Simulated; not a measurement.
# Nb2S4 at 8 levels of theory: results, times and hardware

Nb2S4 has 6 atoms, and is taken here as neutral and with spin multiplicity 1. A run at the CCSD(T)/def2-SVP level (134 basis functions) finished in 36 s, on 4 threads of an Arm Neoverse V2, building on an earlier run. Every run below took under a minute.

Neighbour distances: Nb–Nb 2.66 Å, Nb–S 2.16 to 2.38 Å. Single points, computed with an electronic-structure code. Settings: no search from other starts; core potential; started from an earlier run. Each run used 4 threads of an Arm Neoverse V2.

| Method | Basis | Energy (hartree) | Correlation energy (hartree) | HOMO–LUMO gap (eV) | Dipole (D) | Wall time | Notes |
| --- | --- | --- | --- | --- | --- | --- | --- |
| PBE-D4 | def2-TZVP (228 functions) | −1706.44726 | – | 1.59 | 4.93 | 4.4 s | also forces |
| B97M-V | def2-TZVP (228 functions) | −1706.65529 | – | 1.88 | – | 15 s |  |
| r²SCAN-D4 | def2-TZVP (228 functions) | −1707.01249 | – | 1.92 | – | 12 s |  |
| HF | def2-TZVP (228 functions) | −1703.09176 | – | 8.23 | – | 7.0 s |  |
| PBE0-D4 | def2-TZVP (228 functions) | −1706.46838 | – | 3.33 | – | 8.5 s |  |
| r²SCANh-D4 | def2-TZVP (228 functions) | −1706.95590 | – | 2.56 | – | 13 s |  |
| MP2 | def2-TZVP (228 functions) | −1704.64584 | −1.55406 | – | – | 8.5 s | 20 frozen orbitals |
| CCSD(T) | def2-SVP (134 functions) | −1703.76630 | −1.25337 | – | – | 36 s | 20 frozen orbitals |

No ratio to PBE-D4/def2-TZVP is drawn for the higher levels, since the runs differ in settings.

The CCSD(T)/def2-SVP run was launched with `dft run in.yaml --threads 4 --pin off --events-out ev --progress --plain --max-ram 4787MiB`.

Times are wall-clock times, each measured once on a host shared with other jobs, which makes it rough. The times of the program are those of a development build of December 2026. The results hold for the settings shown, and need not be converged.
